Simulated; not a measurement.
# C2H8InP: results and run times by method

C2H8InP has 12 atoms, and is taken here with a charge of +1 and with spin multiplicity 2. A run at the PBE0-D4/def2-TZVP level (197 basis functions) needed 11 s, on 4 threads of an Intel Xeon at 2.5 GHz, building on an earlier run. Every run below took under a minute.

Neighbour distances: In–P 2.53 Å, In–C 2.17 Å, P–H 1.43 Å, C–H 1.10 Å. Single points, computed with an electronic-structure code. Settings: def2-TZVP (197 functions); unrestricted; no search from other starts; core potential; started from an earlier run. Each run used 4 threads of an Intel Xeon at 2.5 GHz.

| Method | Energy (hartree) | Wall time |
| --- | --- | --- |
| PBE-D4 | −611.97653 | 6.5 s |
| r²SCAN-D4 | −612.23989 | 12 s |
| PBE0-D4 | −612.01750 | 11 s |

No ratio to PBE-D4 is drawn for r²SCAN-D4 or PBE0-D4, because of a start from an earlier run.

The PBE0-D4 run was launched with `dft run in.yaml --threads 4 --pin off --events-out ev --progress --plain --max-ram 3916MiB`.

Each time is the wall time of a single run on a shared host, where other jobs can slow it. The times of the program are those of a development build of December 2026. The results hold for the settings shown, and need not be converged.
